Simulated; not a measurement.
# BAsH2: results and run times by method

BAsH2 has 4 atoms, and is taken here with a charge of +1 and with spin multiplicity 4, which need not be its ground state. A run at the CCSD(T)/def2-QZVPP level (206 basis functions) took 5.4 min, on 1 thread of an Arm Neoverse V1. Every run below took under ten minutes.

Neighbour distances: B–As 1.83 Å, As–H 1.50 Å. Single points, computed with an electronic-structure code.

| Method | Basis | Energy (hartree) | Correlation energy (hartree) | Wall time | Hardware | Notes |
| --- | --- | --- | --- | --- | --- | --- |
| BLYP | def2-QZVPP (206 functions) | −2261.49109 | – | 6.5 s | 1 thread, Arm Neoverse V1 | unrestricted |
| PBE | def2-QZVPP (206 functions) | −2261.07659 | – | 5.5 s | 1 thread, Arm Neoverse V1 | unrestricted |
| B97M-V | def2-QZVPP (206 functions) | −2261.05522 | – | 21 s | 1 thread, Arm Neoverse V1 | unrestricted |
| r²SCAN | def2-QZVPP (206 functions) | −2261.43732 | – | 12 s | 1 thread, Arm Neoverse V1 | unrestricted |
| HF | def2-QZVPP (206 functions) | −2259.65397 | – | 8.0 s | 1 thread, Arm Neoverse V1 | unrestricted |
| B3LYP | def2-QZVPP (206 functions) | −2261.49910 | – | 9.5 s | 1 thread, Arm Neoverse V1 | unrestricted |
| PBE0 | def2-QZVPP (206 functions) | −2261.14865 | – | 9.5 s | 1 thread, Arm Neoverse V1 | unrestricted |
| ωB97M-V | def2-QZVPP (206 functions) | −2261.30302 | – | 23 s | 1 thread, Arm Neoverse V1 | unrestricted |
| B2PLYP | def2-QZVPP (206 functions) | −2261.01189 | – | 18 s | 1 thread, Arm Neoverse V1 | 15 frozen orbitals; unrestricted |
| CCSD(T) | def2-TZVPP (107 functions) | −2259.79678 | −0.19236 | 7.5 s | 1 × NVIDIA H100 + 2 threads, AMD EPYC 7R13 (Zen 3) | 15 frozen orbitals; restricted open-shell |
| CCSD(T) | def2-QZVPP (206 functions) | −2259.85324 | −0.20272 | 5.4 min | 1 thread, Arm Neoverse V1 | 15 frozen orbitals; restricted open-shell |

No ratio to PBE/def2-QZVPP is drawn for the higher levels, because of different hardware or settings or searches for a lower state. A busy host probably lengthened the run of CCSD(T)/def2-TZVPP.

The CCSD(T)/def2-QZVPP run was launched with `dft run in.yaml --threads 1 --pin off --events-out ev --progress --plain --max-ram 2393MiB`.

Each time is the wall time of a single run on a host shared with other jobs, which makes it rough. Other jobs may have used the GPU too. The program was a development build of December 2026, and later builds may differ in speed. Unless noted, its times include a search for a lower state from other starts. Results belong to these settings; their convergence is not shown here.
